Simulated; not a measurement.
# Timings for TaSiH3O4F4: PBE, CCSD(T) and more

TaSiH3O4F4 has 13 atoms, and is taken here as neutral and with spin multiplicity 1. A run at the CCSD(T)/def2-TZVPP level finished in 41 s, on one NVIDIA H100 GPU and 2 threads of an AMD EPYC 7R13 (Zen 3).

Neighbour distances include: Ta–Si 3.33 Å, Ta–F 1.86 to 1.92 Å, Ta–O 1.85 Å, Si–O 1.63 to 1.69 Å. Single points, computed with an electronic-structure code. Settings: def2-TZVPP; core potential.

| Method | Energy (hartree) | Dipole (D) | Wall time | Hardware | Notes |
| --- | --- | --- | --- | --- | --- |
| LDA | −1043.60259 | 2.84 | 2.9 s | 8 threads, Arm Neoverse V1 | also forces |
| PBE-D4 | −1048.71768 | 2.77 | 4.3 s | 8 threads, Arm Neoverse V1 | also forces |
| B97M-V | −1049.21067 | 2.77 | 17 s | 8 threads, Arm Neoverse V1 | also forces |
| r²SCAN-D4 | −1049.22901 | 2.80 | 8.3 s | 8 threads, Arm Neoverse V1 | also forces |
| B3LYP-D4 | −1049.56465 | 2.81 | 9.9 s | 8 threads, Arm Neoverse V1 | also forces |
| PBE0-D4 | −1048.68065 | 2.81 | 9.5 s | 8 threads, Arm Neoverse V1 | also forces |
| ωB97M-V | −1049.23994 | 2.74 | 22 s | 8 threads, Arm Neoverse V1 | also forces |
| PBE-QIDH | −1048.40888 | – | 13 s | 8 threads, Arm Neoverse V1 |  |
| MP2 | −1047.63684 | – | 9.5 s | 8 threads, Arm Neoverse V1 |  |
| CCSD(T) | −1047.70513 | – | 41 s | 1 × NVIDIA H100 + 2 threads, AMD EPYC 7R13 (Zen 3) |  |

With matching settings and hardware, r²SCAN-D4 took about 1.9 times as long as PBE-D4, and ωB97M-V about 5.2 times. No ratio to PBE-D4 is drawn for PBE-QIDH, MP2 or CCSD(T), since the runs differ in hardware or settings.

The MP2 run was launched with `dft run input.yaml --threads 8 --pin off --max-ram 18432MiB --backend cpu --events-out ev --progress --plain --runs-dir out`.

Each time is the wall time of a single run on a shared host, where other jobs can slow it. Other jobs may have used the GPU too. The times of the program are those of a development build of December 2026. Unless noted, its times include a search for a lower state from other starts. The results hold for the settings shown, and need not be converged.
